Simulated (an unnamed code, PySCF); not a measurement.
# How long does PBE0 take for C4H8S?

C4H8S (SMILES CC1CSC1) has 13 atoms, and is taken here as neutral and with spin multiplicity 1. A TDDFT calculation at the PBE0/def2-SVPD level (171 basis functions) took 14 s in PySCF, on 1 thread of an Arm Neoverse V1.

Neighbour distances: C–S 1.83 Å, C–C 1.52 to 1.53 Å, C–H 1.09 Å. TDDFT calculations with polarisability, computed with PySCF 2.14.0 (with in-house routines). Settings: density fitting.

| Method | Basis | Lowest singlet excitation (eV) | HOMO–LUMO gap (eV) | Wall time | Hardware | Notes |
| --- | --- | --- | --- | --- | --- | --- |
| KT2 | 6-31++G** (142 functions) | 4.31 | 4.16 | 18 s | 1 thread, Intel Xeon at 2.7 GHz | 6 singlets; Tamm–Dancoff |
| PBE0 | def2-SVPD (171 functions) | 4.64 | 6.36 | 14 s | 1 thread, Arm Neoverse V1 | 6 singlets and 2 triplets |

No cost ratio is given, since the runs differ in hardware and settings.

Neighbour distances: C–S 1.83 Å, C–C 1.52 to 1.53 Å, C–H 1.09 Å. Single point, computed with the unnamed code. Settings: def2-SVP (114 functions); no search from other starts. r²SCAN-D4 result: energy −555.04224 hartree.

The r²SCAN-D4/def2-SVP run was launched with `dft run input.yaml --threads 2 --pin off --max-ram 4350MiB --events-out events.jsonl --progress --plain --runs-dir runs`.

Each time is the wall time of a single run on a shared host, where other jobs can slow it. Results belong to these settings; their convergence is not shown here.
